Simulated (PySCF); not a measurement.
# C2H4AlBO at 5 levels of theory: results, times and hardware

C2H4AlBO (SMILES B[O][AlH][C]#C) has 9 atoms, and is taken here as neutral and with spin multiplicity 1. A run at the MP2/6-31G** level (94 basis functions) needed 26 s in PySCF, on 1 thread of an Intel Xeon at 2.7 GHz. Every run below took under a minute.

Neighbour distances include: Al–O 1.67 Å, Al–C 1.94 Å, B–O 1.33 Å, C–C 1.21 Å. Single points with forces, computed with PySCF 2.14.0. Each run used 1 thread of an Intel Xeon at 2.7 GHz.

| Method | Basis | Energy (hartree) | Correlation energy (hartree) | HOMO–LUMO gap (eV) | Dipole (D) | Wall time | Notes |
| --- | --- | --- | --- | --- | --- | --- | --- |
| BLYP | 6-31G* (82 functions) | −421.05534 | – | 4.43 | 1.58 | 40 s |  |
| HF | def2-SVP (94 functions) | −419.35898 | – | 12.67 | 1.40 | 8.4 s |  |
| B3LYP | 6-31G* (82 functions) | −421.14471 | – | 6.18 | 1.55 | 39 s |  |
| PBE0 | def2-SVP (94 functions) | −420.59113 | – | 6.62 | 1.50 | 50 s |  |
| MP2 | 6-31G** (94 functions) | −420.11977 | −0.56267 | – | – | 26 s | 9 frozen orbitals |

At the same numerical settings on the same kind of machine, B3LYP/6-31G* took about as long as BLYP/6-31G*. No ratio to BLYP/6-31G* is drawn for PBE0/def2-SVP or MP2/6-31G**, since the runs differ in settings.

The MP2/6-31G** run was launched with `OMP_NUM_THREADS=1 python run.py`.

Times are wall-clock times, each measured once on a shared host, where other jobs can slow it. Results belong to these settings; their convergence is not shown here.
